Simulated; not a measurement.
BePd2: results and run times by method

The system is a crystal of composition BePd2. A relaxation of cell and atoms at the r²SCAN level (3 atoms, 24×24×24 k mesh) finished in 1.9 min, on 4 threads of an Arm Neoverse V1. Every run below took under ten minutes.

Starting cell: 3 atoms, space group I4/mmm, edges of 5.315 Å, angles of 149.8°, 149.8° and 43.3°, 12.64 Å³ per atom. Relaxations of cell and atoms, computed with an electronic-structure code. Settings: a 24×24×24 k mesh; no spin polarisation.

Method  Basis        Relaxed volume (Å³/atom)  Gap (eV)  Wall time  Hardware
PBE     PAW, 420 eV  12.65                     none      5.4 min    1 thread, Intel Xeon at 2.5 GHz (Skylake/Cascade Lake)
r²SCAN  PAW, 500 eV  12.38                     none      1.9 min    4 threads, Arm Neoverse V1

No cost ratio is given, since the runs differ in hardware and settings.

The r²SCAN run was launched with:
    dft run input.yaml --threads 4 --pin off --max-ram 8192MiB --backend cpu --events-out ev --progress --plain --runs-dir out

Times are wall-clock times, each measured once on a host shared with other jobs, which makes it rough. The times of the program are those of a development build of December 2026. The results hold for the settings shown, and need not be converged.
